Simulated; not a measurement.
# How long does r²SCAN take for CH5BeNaSn?

CH5BeNaSn has 9 atoms, and is taken here as neutral and with spin multiplicity 1. A run at the r²SCAN-D4/def2-SVP level (89 basis functions) needed 0.98 s, on 2 threads of an Intel Xeon 6975P-C (Granite Rapids). Every run below took under ten seconds.

Neighbour distances include: Na–Sn 2.94 Å, Be–Sn 2.61 Å, Na–Be 2.76 Å, Be–C 1.77 Å. Single points, computed with an electronic-structure code. Hardware for each run: 2 threads of an Intel Xeon 6975P-C (Granite Rapids).
- r²SCAN-D4 (def2-SVP, 89 functions; no search from other starts; core potential): 0.98 s; energy −432.35575 hartree
- HF (STO-3G, 51 functions): 0.28 s; energy −6177.84810 hartree

No cost ratio is given, since the runs differ in settings.

The r²SCAN-D4/def2-SVP run was launched with `dft run input.yaml --threads 2 --pin off --max-ram 4350MiB --events-out events.jsonl --progress --plain --runs-dir runs`.

Times are wall-clock times, each measured once on a host shared with other jobs, which makes it rough. The times of the program are those of a development build of December 2026. Unless noted, its times include a search for a lower state from other starts. The results hold for the settings shown, and need not be converged.
